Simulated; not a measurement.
# CH5LiSSi: results and run times by method

CH5LiSSi (SMILES [Li][SiH2]SC) has 9 atoms, and is taken here as neutral and with spin multiplicity 1. A run at the CCSD(T)/def2-TZVP level (149 basis functions) finished in 19 s, on 2 threads of an Arm Neoverse V1. Every run below took under a minute.

Neighbour distances include: Si–S 2.20 Å, C–S 1.84 Å, Li–Si 2.46 Å, Si–H 1.51 Å. Single points, computed with an electronic-structure code. Hardware for each run: 2 threads of an Arm Neoverse V1.
- PBE0 (def2-TZVPD, 188 functions; also forces): 5.7 s; energy −736.03466 hartree, HOMO–LUMO gap 4.23 eV, dipole 6.36 D
- CCSD(T) (def2-TZVP, 149 functions; 11 frozen orbitals): 19 s; energy −735.31832 hartree, correlation energy −0.58277 hartree

No cost ratio is given, since the runs differ in settings.

The CCSD(T)/def2-TZVP run was launched with `dft run input.yaml --threads 2 --pin off --max-ram 4350MiB --events-out events.jsonl --progress --plain --runs-dir runs`.

Times are wall-clock times, each measured once on a host shared with other jobs, which makes it rough. The program was a development build of December 2026, and later builds may differ in speed. Unless noted, its times include a search for a lower state from other starts. The results hold for the settings shown, and need not be converged.
